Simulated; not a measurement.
# How long does CCSD(T) take for C4H3NOS2?

C4H3NOS2 (SMILES CSc1nc(=S)c1=O) has 11 atoms, and is taken here as neutral and with spin multiplicity 1. A run at the CCSD(T)/def2-SVP level (135 basis functions) needed 24 s, on 4 threads of an Arm Neoverse V1. Every run below took under a minute.

Neighbour distances include: C–S 1.61 to 1.83 Å, C–O 1.19 Å, C–N 1.32 to 1.43 Å, C–C 1.54 to 1.55 Å. Single points, run with an electronic-structure code. Each one ran with 4 threads of an Arm Neoverse V1.

| Method | Basis | Energy (hartree) | Correlation energy (hartree) | Wall time | Notes |
| --- | --- | --- | --- | --- | --- |
| MP2 | def2-TZVPP (312 functions) | −1079.03240 | −1.38974 | 11 s | 16 frozen orbitals |
| CCSD(T) | def2-SVP (135 functions) | −1078.23952 | −1.20841 | 24 s | 16 frozen orbitals |

No cost ratio is given, since the runs differ in settings.

Another geometry was used too. Neighbour distances include: C–S 1.61 to 1.82 Å, C–O 1.18 Å, C–N 1.33 to 1.41 Å, C–C 1.52 Å. Single point, run with an electronic-structure code. Settings: def2-SVP (135 functions); no search from other starts. r²SCAN-D4 took 2.1 s on 4 threads of an Arm Neoverse V1. Result: energy −1079.85514 hartree.

The CCSD(T)/def2-SVP run was launched with `dft run input.yaml --threads 4 --pin off --max-ram 7830MiB --events-out events.jsonl --progress --plain --runs-dir runs`.

Times are wall-clock times, each measured once on a shared host, where other jobs can slow it. The times of the program are those of a development build of December 2026. Unless noted, its times include a search for a lower state from other starts. The results hold for the settings shown, and need not be converged.
